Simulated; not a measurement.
# Na6H6 at 3 levels of theory: results, times and hardware

Na6H6 has 12 atoms, and is taken here with a charge of −1 and with spin multiplicity 2. A run at the PBE0-D4/def2-TZVPD level (264 basis functions) finished in 1.9 min, on 4 threads of an Arm Neoverse N1.

Neighbour distances: Na–Na 3.10 to 3.66 Å, Na–H 2.15 to 2.33 Å. Single points, run with an electronic-structure code. Settings: def2-TZVPD (264 functions); unrestricted; no search from other starts. Each one ran with 4 threads of an Arm Neoverse N1.

| Method | Energy (hartree) | Wall time | Notes |
| --- | --- | --- | --- |
| PBE-D4 | −976.67378 | 66 s | started from an earlier run |
| CAM-B3LYP-D4 | −977.34306 | 89 s | started from an earlier run |
| PBE0-D4 | −976.76748 | 1.9 min |  |

No ratio to PBE-D4 is drawn for CAM-B3LYP-D4 or PBE0-D4, because of different settings or a start from an earlier run. The highest filled level lies above zero in at least one run, where the extra charge is then held only by the finite basis.

The PBE0-D4 run was launched with `dft run in.yaml --threads 4 --pin off --events-out ev --progress --plain --max-ram 8704MiB`.

Times are wall-clock times, each measured once on a host shared with other jobs, which makes it rough. The times of the program are those of a development build of December 2026. Results belong to these settings; their convergence is not shown here.
